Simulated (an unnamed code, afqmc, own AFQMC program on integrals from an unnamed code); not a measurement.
# GaBGeH at 15 levels of theory: results, times and hardware

GaBGeH has 4 atoms, and is taken here as neutral and with spin multiplicity 2. A run at the CCSD(T)/def2-QZVPP level (265 basis functions) took 70 s in the unnamed code, on one NVIDIA H100 GPU and 1 thread of an AMD EPYC 7R13 (Zen 3).

Neighbour distances: Ga–Ge 2.53 Å, B–Ge 1.89 Å, Ga–B 1.99 Å, Ga–H 1.56 Å. The geometry need not be a minimum. Single points, computed with the unnamed code.

| Method | Basis | Energy (hartree) | Correlation energy (hartree) | Wall time | Hardware | Notes |
| --- | --- | --- | --- | --- | --- | --- |
| LDA | cc-pVDZ (73 functions) | −4020.67031 | – | 7.0 s | 1 thread, AMD EPYC | unrestricted |
| PBE | cc-pVDZ (73 functions) | −4026.49673 | – | 12 s | 1 thread, AMD EPYC | unrestricted |
| r²SCAN | cc-pVDZ (73 functions) | −4027.09876 | – | 20 s | 1 thread, Intel Xeon 6975P-C (Granite Rapids) | unrestricted |
| HF | cc-pVDZ (73 functions) | −4023.70065 | – | 26 s | 1 thread, AMD EPYC | unrestricted |
| B3LYP | cc-pVDZ (73 functions) | −4027.23345 | – | 11 s | 1 thread, AMD EPYC | unrestricted |
| PBE0 | cc-pVDZ (73 functions) | −4026.58728 | – | 6.5 s | 1 thread, Intel Xeon 6975P-C (Granite Rapids) | unrestricted |
| ωB97M-V | cc-pVDZ (73 functions) | −4026.90122 | – | 17 s | 1 thread, Intel Xeon 6975P-C (Granite Rapids) | unrestricted |
| PBE-QIDH | cc-pVDZ (73 functions) | −4025.78296 | – | 26 s | 1 thread, AMD EPYC | 29 frozen orbitals; unrestricted |
| MP2 | STO-3G (42 functions) | −3977.66617 | −0.10363 | 12 s | 1 thread, AMD EPYC | 19 frozen orbitals; unrestricted; no search from other starts; also forces |
| RPA@PBE | cc-pVDZ (73 functions) | −4024.04574 | −0.39350 | 26 s | 1 thread, AMD EPYC | 29 frozen orbitals; unrestricted |
| MRCISD+Q(9,9) | cc-pVDZ (73 functions) | −4023.95666 | – | 1.8 min | 1 thread, AMD EPYC | frozen core; restricted open-shell |
| CCSD(T) | def2-TZVPP (141 functions) | −4024.06446 | −0.29440 | 3.5 min | 1 thread, Arm Neoverse V1 | 29 frozen orbitals; unrestricted |
| CCSD(T) | def2-QZVPP (265 functions) | −4024.15831 | −0.30622 | 70 s | 1 × NVIDIA H100 + 1 thread, AMD EPYC 7R13 (Zen 3) | 29 frozen orbitals; unrestricted |
| CCSDT | STO-3G (42 functions) | −3977.73517 | −0.18599 | 2.6 min | 1 thread, Arm Neoverse N1 | 19 frozen orbitals; restricted open-shell |
| CCSDT(Q) | cc-pVDZ (73 functions) | −4023.95891 | −0.25825 | 4.3 min | 1 thread, AMD EPYC | 29 frozen orbitals; unrestricted |

No ratio to PBE/cc-pVDZ is drawn for the higher levels, because of different hardware or settings or searches for a lower state. ⟨S²⟩ of the unrestricted determinant reaches 1.72, against 0.75 for a pure spin state. The T1 diagnostic reaches 0.071, so coupled cluster is less dependable here than usual.

The geometry is the same as above. Single point, computed with afqmc (an in-house AFQMC program). Settings: cc-pVDZ (73 functions); unrestricted; 11 correlated electrons; integrals made beforehand. AFQMC/HF (phaseless, with the HF trial state; statistical error 2.38 millihartree) result: energy −4023.95325 hartree.

The CCSD(T)/def2-QZVPP run was launched with `dft run in.yaml --threads 1 --pin off --events-out ev --progress --plain --max-ram 24576MiB --backend cuda --devices 0, --max-vram 18GiB`.

Times are wall-clock times, each measured once on a shared host, where other jobs can slow it. Other jobs may have used the GPU too. The unnamed code was a development build of December 2026, and later builds may differ in speed. Unless noted, its times include a search for a lower state from other starts. The results hold for the settings shown, and need not be converged.
